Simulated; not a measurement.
# Timings for C2H9BGaOSb: LDA and ωB97

C2H9BGaOSb has 15 atoms, and is taken here with a charge of −1 and with spin multiplicity 2. A run at the ωB97/def2-TZVPP level (348 basis functions) needed 10 s, on one NVIDIA H100 GPU and 2 threads of an AMD EPYC 7R13 (Zen 3).

Neighbour distances include: Ga–Sb 2.65 Å, C–Sb 2.23 Å, B–Sb 2.62 Å, Ga–O 1.80 Å. Single points, computed with an electronic-structure code. Settings: unrestricted. Each run used one NVIDIA H100 GPU and 2 threads of an AMD EPYC 7R13 (Zen 3).

| Method | Basis | Energy (hartree) | Wall time | Notes |
| --- | --- | --- | --- | --- |
| LDA | x2c-TZVPPall (358 functions) | −8595.76332 | 10 s | also forces |
| ωB97 | def2-TZVPP (348 functions) | −2347.06638 | 10 s | density fitting; core potential |

No ratio is drawn from the two times, since the runs differ in settings.

The ωB97/def2-TZVPP run was launched with `dft run in.yaml --threads 2 --pin off --events-out ev --progress --plain --max-ram 32768MiB --backend cuda --devices 0, --max-vram 18GiB`.

Each time is the wall time of a single run on a shared host, where other jobs can slow it. Other jobs may have used the GPU too. The times of the program are those of a development build of December 2026. Unless noted, its times include a search for a lower state from other starts. The results hold for the settings shown, and need not be converged.
